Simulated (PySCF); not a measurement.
# How long does CAM-B3LYP take for Os3?

Os3 has 3 atoms, and is taken here with a charge of −1 and with spin multiplicity 2. A run at the CAM-B3LYP level (96 basis functions) needed 88 s in PySCF, on 2 threads of an Arm Neoverse V1, building on an earlier run. Every run below took under five minutes.

Neighbour distances: Os–Os 2.21 to 2.23 Å. Single points with forces, run with PySCF 2.14.0. Settings: Os def2-SVP with ECP60 (96 functions); unrestricted; density fitting; started from an earlier run. Each one ran with 2 threads of an Arm Neoverse V1.
- M06-L: 61 s; energy −272.09139 hartree
- HF: 14 s; energy −269.39238 hartree
- CAM-B3LYP: 88 s; energy −271.71591 hartree
- TPSSh: 9.6 s; energy −271.88442 hartree

No ratio to M06-L is drawn for CAM-B3LYP or TPSSh, because of a start from an earlier run. The highest filled level lies above zero in at least one run, where the extra charge is then held only by the finite basis. ⟨S²⟩ of the unrestricted determinant reaches 5.11, against 0.75 for a pure spin state.

The CAM-B3LYP run was launched with `OMP_NUM_THREADS=2 python run.py`.

Each time is the wall time of a single run on a host shared with other jobs, which makes it rough. Results belong to these settings; their convergence is not shown here.
